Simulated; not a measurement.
# How long does r²SCAN take for AlSnSiPH2?

AlSnSiPH2 (SMILES [AlH]1[SiH]=[Sn]=[P]1) has 6 atoms, and is taken here as neutral and with spin multiplicity 1. A run at the r²SCAN-D4/def2-SVP level (90 basis functions) finished in 2.8 s, on 1 thread of an Intel Xeon at 2.7 GHz.

Neighbour distances include: Sn–P 2.36 Å, Sn–Si 2.68 Å, Al–P 2.31 Å, Al–Si 2.41 Å. Single points, computed with an electronic-structure code. Hardware for each run: 1 thread of an Intel Xeon at 2.7 GHz.

| Method | Basis | Energy (hartree) | HOMO–LUMO gap (eV) | Wall time | Notes |
| --- | --- | --- | --- | --- | --- |
| r²SCAN-D4 | def2-SVP (90 functions) | −1088.50107 | 2.29 | 2.8 s | no search from other starts; core potential |
| HF | STO-3G (56 functions) | −6825.89057 | – | 1.7 s |  |

No cost ratio is given, since the runs differ in settings.

The r²SCAN-D4/def2-SVP run was launched with `dft run input.yaml --threads 1 --pin off --max-ram 2610MiB --events-out events.jsonl --progress --plain --runs-dir runs`.

Each time is the wall time of a single run on a host shared with other jobs, which makes it rough. The program was a development build of December 2026, and later builds may differ in speed. Unless noted, its times include a search for a lower state from other starts. The results hold for the settings shown, and need not be converged.
